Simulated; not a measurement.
# The cost of calculations on GeSiH2O

GeSiH2O (SMILES [SiH][O+]=[GeH]) has 5 atoms, and is taken here with a charge of +1 and with spin multiplicity 2. A run at the r²SCAN-D4/def2-SVP level (74 basis functions) needed 1.8 s, on 1 thread of an Intel Xeon 6975P-C (Granite Rapids). Every run below took under ten seconds.

Neighbour distances: Ge–O 1.96 Å, Si–O 1.55 Å, Ge–H 1.62 Å, Si–H 1.47 Å. Single points, computed with an electronic-structure code. Settings: unrestricted. Hardware for each run: 1 thread of an Intel Xeon 6975P-C (Granite Rapids).
- r²SCAN-D4 (def2-SVP, 74 functions; no search from other starts): 1.8 s; energy −2442.11631 hartree
- HF (STO-3G, 34 functions): 0.97 s; energy −2412.11752 hartree

No cost ratio is given, since the runs differ in settings.

The r²SCAN-D4/def2-SVP run was launched with `dft run input.yaml --threads 1 --pin off --max-ram 2610MiB --events-out events.jsonl --progress --plain --runs-dir runs`.

Each time is the wall time of a single run on a shared host, where other jobs can slow it. The times of the program are those of a development build of December 2026. Unless noted, its times include a search for a lower state from other starts. Results belong to these settings; their convergence is not shown here.
